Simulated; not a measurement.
Zn24F47: results and run times by method

The system is a supercell of composition Zn24F47 with a charge of +1 per cell. A run at the HSE06 level (71 atoms, 1×1×1 shifted k mesh) needed 16 s, on one NVIDIA GB200 GPU and 8 threads of an Arm Neoverse V2. Every run below took under a minute.

Cell: 71 atoms, edges of 9.434, 9.434 and 9.386 Å, angles of 90°, 11.77 Å³ per atom. Single point with forces, populations and analysis of states, computed with an electronic-structure code. Settings: plane waves to 420 eV with PAW; a 1×1×1 shifted k mesh; no spin polarisation; symmetry off. HSE06 took 16 s on one NVIDIA GB200 GPU and 8 threads of an Arm Neoverse V2. Result: gap 6.55 eV, largest force 0.063 eV/Å.

Starting cell: 71 atoms, edges of 9.434, 9.434 and 9.386 Å, angles of 90°, 11.77 Å³ per atom. Its atoms' positions may differ from those above. Relaxation of the atoms, computed with an electronic-structure code. Further output: populations. Settings: plane waves to 420 eV with PAW; a 1×1×1 shifted k mesh; no spin polarisation; symmetry off. PBEsol took 3.5 s on one NVIDIA GB200 GPU and 8 threads of an Arm Neoverse V2. Result: gap 3.92 eV.

The HSE06 run was launched with:
    dft run in.yaml --threads 8 --pin off --max-ram 118750MiB --runs-dir r --events-out ev --progress --plain --backend cuda --devices 0, --max-vram 170GiB

Times are wall-clock times, each measured once on a shared host, where other jobs can slow it. Other jobs may have used the GPU too. The times of the program are those of a development build of December 2026. Gaps lie between the cell's highest filled and lowest empty level on the k mesh. Results belong to these settings; their convergence is not shown here.
